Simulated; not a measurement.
# What r²SCAN and CCSD(T) cost for CH8BSSi

CH8BSSi (SMILES CB[SH+][SiH3]) has 12 atoms, and is taken here with a charge of +1 and with spin multiplicity 1. A run at the CCSD(T)/def2-SVP level (104 basis functions) took 5.4 s, on 2 threads of an Intel Xeon Platinum 8175M (Skylake). Every run below took under ten seconds.

Neighbour distances include: Si–S 2.27 Å, B–S 1.88 Å, B–C 1.52 Å, S–H 1.36 Å. Single points, run with an electronic-structure code. Each run used 2 threads of an Intel Xeon Platinum 8175M (Skylake).

| Method | Basis | Energy (hartree) | Correlation energy (hartree) | HOMO–LUMO gap (eV) | Wall time | Notes |
| --- | --- | --- | --- | --- | --- | --- |
| PBE0 | def2-TZVPD (235 functions) | −754.89217 | – | 7.52 | 8.7 s | also forces |
| MP2 | def2-TZVPP (258 functions) | −754.07230 | −0.57375 | – | 6.6 s | 12 frozen orbitals |
| CCSD(T) | def2-SVP (104 functions) | −753.72442 | −0.54049 | – | 5.4 s | 12 frozen orbitals |

No ratio to PBE0/def2-TZVPD is drawn for MP2/def2-TZVPP or CCSD(T)/def2-SVP, since the runs differ in settings.

Another geometry was used too. Neighbour distances include: Si–S 2.33 Å, B–S 1.84 Å, B–C 1.54 Å, S–H 1.33 Å. Single point, run with an electronic-structure code. Settings: def2-SVP (104 functions); no search from other starts. r²SCAN-D4 took 2.5 s on 2 threads of an Intel Xeon Platinum 8175M (Skylake). Result: energy −754.82833 hartree.

The CCSD(T)/def2-SVP run was launched with `dft run input.yaml --threads 2 --pin off --max-ram 4350MiB --events-out events.jsonl --progress --plain --runs-dir runs`.

Times are wall-clock times, each measured once on a host shared with other jobs, which makes it rough. The times of the program are those of a development build of December 2026. Unless noted, its times include a search for a lower state from other starts. Results belong to these settings; their convergence is not shown here.
